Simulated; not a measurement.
# The cost of calculations on Ga8N8

Ga8N8 has 16 atoms, and is taken here as neutral and with spin multiplicity 3, which need not be its ground state. A run at the PBE0-D4/def2-TZVP level (632 basis functions) took 28 s, on one NVIDIA H100 GPU and 2 threads of an AMD EPYC 7R13 (Zen 3). Every run below took under a minute.

Neighbour distances: Ga–Ga 2.74 to 2.87 Å, Ga–N 1.75 to 1.99 Å. Single points, computed with an electronic-structure code. Settings: def2-TZVP (632 functions); unrestricted; no search from other starts; density fitting. Hardware for each run: one NVIDIA H100 GPU and 2 threads of an AMD EPYC 7R13 (Zen 3).
- PBE-D4 (started from an earlier run): 19 s; energy −15834.32036 hartree
- PBE0-D4: 28 s; energy −15834.54807 hartree

No ratio is drawn from the two times, since the runs differ in settings. A busy host probably lengthened the runs of PBE-D4 and PBE0-D4.

The PBE0-D4 run was launched with `dft run in.yaml --threads 2 --pin off --events-out ev --progress --plain --max-ram 32768MiB --backend cuda --devices 0, --max-vram 18GiB`.

Times are wall-clock times, each measured once on a host shared with other jobs, which makes it rough. Other jobs may have used the GPU too. The times of the program are those of a development build of December 2026. Results belong to these settings; their convergence is not shown here.
